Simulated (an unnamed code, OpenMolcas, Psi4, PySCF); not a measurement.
# How long does CCSD(T) take for NS?

NS (SMILES [N]=S) has 2 atoms, and is taken here as neutral and with spin multiplicity 4, which need not be its ground state. A run at the CCSD(T)/x2c-QZVPall level (127 basis functions) needed 19 s in the unnamed code, on 1 thread of an Arm Neoverse V1.

Neighbour distances: N–S 1.49 Å. Single points, computed with the unnamed code. Settings: unrestricted.

| Method | Basis | Energy (hartree) | Correlation energy (hartree) | Wall time | Hardware | Notes |
| --- | --- | --- | --- | --- | --- | --- |
| BLYP | cc-pVTZ (64 functions) | −452.76246 | – | 6.9 s | 1 thread, Arm Neoverse V1 |  |
| revPBE | cc-pVTZ (64 functions) | −452.68414 | – | 6.6 s | 1 thread, Arm Neoverse V1 |  |
| r²SCAN | cc-pVTZ (64 functions) | −452.71620 | – | 24 s | 1 thread, Arm Neoverse V1 |  |
| HF | cc-pVTZ (64 functions) | −451.86991 | – | 2.1 s | 1 thread, Arm Neoverse V1 |  |
| B3LYP | cc-pVTZ (64 functions) | −452.78285 | – | 11 s | 1 thread, Arm Neoverse V1 |  |
| HSE06 | cc-pVTZ (64 functions) | −452.55577 | – | 8.4 s | 1 thread, Arm Neoverse V1 |  |
| PBE0 | cc-pVTZ (64 functions) | −452.56552 | – | 7.2 s | 1 thread, Arm Neoverse V1 |  |
| PBE-QIDH | cc-pVTZ (64 functions) | −452.46643 | – | 18 s | 1 thread, Arm Neoverse V1 | 6 frozen orbitals |
| MP2 | cc-pVTZ (64 functions) | −452.14049 | −0.27059 | 2.0 s | 1 thread, Arm Neoverse V1 | 6 frozen orbitals |
| RPA@PBE | cc-pVTZ (64 functions) | −452.34699 | −0.52711 | 12 s | 1 thread, Arm Neoverse V1 | 6 frozen orbitals |
| CCSD(T) | cc-pVTZ (64 functions) | −452.18577 | −0.31587 | 4.8 s | 1 thread, Arm Neoverse V1 | 6 frozen orbitals |
| CCSD(T) | x2c-QZVPall (127 functions) | −453.33945 | −0.34121 | 19 s | 1 thread, Arm Neoverse V1 | 6 frozen orbitals |
| CCSDT | STO-3G (14 functions) | −446.79086 | −0.03254 | 0.26 s | 1 thread, Arm Neoverse V2 | 6 frozen orbitals |
| CCSDT(Q) | STO-3G (14 functions) | −446.79086 | −0.03254 | 0.36 s | 1 thread, Arm Neoverse V2 | 6 frozen orbitals |
| CCSDTQ | STO-3G (14 functions) | −446.79087 | −0.03254 | 8.1 s | 1 thread, Arm Neoverse V2 | 6 frozen orbitals |
| full CI | STO-3G (14 functions) | −446.79890 | – | 0.20 s | 1 thread, Arm Neoverse V2 | 6 frozen orbitals |

No ratio to BLYP/cc-pVTZ is drawn for the higher levels, because of different hardware or settings or searches for a lower state. MP2/cc-pVTZ gives 86 % of the correlation energy of CCSD(T)/cc-pVTZ.

The geometry is the same as above. Single points, run with Psi4 1.11. Settings: cc-pVTZ (64 functions); unrestricted. Each one ran with 1 thread of an Intel Xeon at 2.5 GHz (Skylake/Cascade Lake).

| Method | Energy (hartree) | Correlation energy (hartree) | Dipole (D) | Notes |
| --- | --- | --- | --- | --- |
| PBE | −452.53684 | – | 0.41 | also forces |
| r²SCAN | −452.71141 | – | 1.54 |  |
| HF | −451.85146 | – | 0.45 |  |
| ωB97M-V | −452.72557 | – | 0.28 |  |
| B2PLYP | −452.60065 | – | – | 6 frozen orbitals; density fitting for correlation |
| MP2 | −452.14437 | −0.29291 | – | 6 frozen orbitals |
| MP3 | −452.16604 | −0.31458 | – | 6 frozen orbitals |
| CCSD(T) | −452.18837 | −0.33691 | – | 6 frozen orbitals |

MP2 gives 87 % of the correlation energy of CCSD(T). The T1 diagnostic reaches 0.045, so coupled cluster is less dependable here than usual.

The geometry is the same as above. Single points, computed with PySCF 2.14.0. Settings: cc-pVTZ (64 functions); unrestricted. Hardware for each run: 1 thread of an Arm Neoverse V1.

| Method | Energy (hartree) | Correlation energy (hartree) | Dipole (D) | Notes |
| --- | --- | --- | --- | --- |
| PBE | −452.53684 | – | 0.41 |  |
| r²SCAN | −452.71620 | – | 0.20 |  |
| PBE0 | −452.56552 | – | 0.26 |  |
| B2PLYP | −452.60063 | – | – | 6 frozen orbitals |
| CCSD(T) | −452.18837 | −0.33691 | – | 6 frozen orbitals |

The geometry is the same as above. Single points, computed with OpenMolcas 26.06. Settings: cc-pVTZ (64 functions). Each run used 1 thread of an Arm Neoverse V2.

| Method | Energy (hartree) | Dipole (D) | Notes |
| --- | --- | --- | --- |
| PBE | −452.53684 | 0.41 | unrestricted |
| r²SCAN | −452.71622 | 0.20 | unrestricted |
| HF | −451.85146 | 0.45 | unrestricted |
| PBE0 | −452.56552 | 0.26 | unrestricted |
| CCSD(T) | −452.18824 | – | 6 frozen orbitals; restricted open-shell |

The CCSD(T)/x2c-QZVPall run was launched with `dft run job.yaml --threads 1 --pin off --max-ram 3480MiB --events-out events.jsonl --progress --plain --runs-dir runs`.

Each time is the wall time of a single run on a shared host, where other jobs can slow it. The times of the unnamed code are those of a development build of December 2026. Unless noted, its times include a search for a lower state from other starts. The results hold for the settings shown, and need not be converged.
